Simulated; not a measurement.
# How long does CCSD(T) take for C2H3S?

C2H3S has 6 atoms, and is taken here as neutral and with spin multiplicity 2. A run at the CCSD(T)/def2-TZVPP level (146 basis functions) finished in 38 s, on 2 threads of an Arm Neoverse V2. Every run below took under a minute.

Neighbour distances: C–S 1.68 Å, C–C 1.20 Å, S–H 1.35 Å, C–H 1.06 Å. No bond of normal length joins C2H2S and H, which come within 3.37 Å. Single points, computed with an electronic-structure code. Settings: def2-TZVPP (146 functions); unrestricted. Each run used 2 threads of an Arm Neoverse V2.

| Method | Energy (hartree) | Correlation energy (hartree) | Wall time | Notes |
| --- | --- | --- | --- | --- |
| PBE-D4 | −475.79842 | – | 1.7 s |  |
| r²SCAN-D4 | −475.99196 | – | 4.1 s |  |
| B3LYP-D4 | −476.09653 | – | 2.3 s |  |
| PBE0-D4 | −475.83361 | – | 2.3 s |  |
| ωB97M-V | −476.00777 | – | 7.0 s |  |
| CCSD(T) | −475.42282 | −0.52849 | 38 s | 7 frozen orbitals |

No ratio to PBE-D4 is drawn for the higher levels, because of different settings or searches for a lower state.

The CCSD(T) run was launched with `dft run in.yaml --threads 2 --pin off --events-out ev --progress --plain --max-ram 4352MiB`.

Times are wall-clock times, each measured once on a host shared with other jobs, which makes it rough. The times of the program are those of a development build of December 2026. Unless noted, its times include a search for a lower state from other starts. The results hold for the settings shown, and need not be converged.
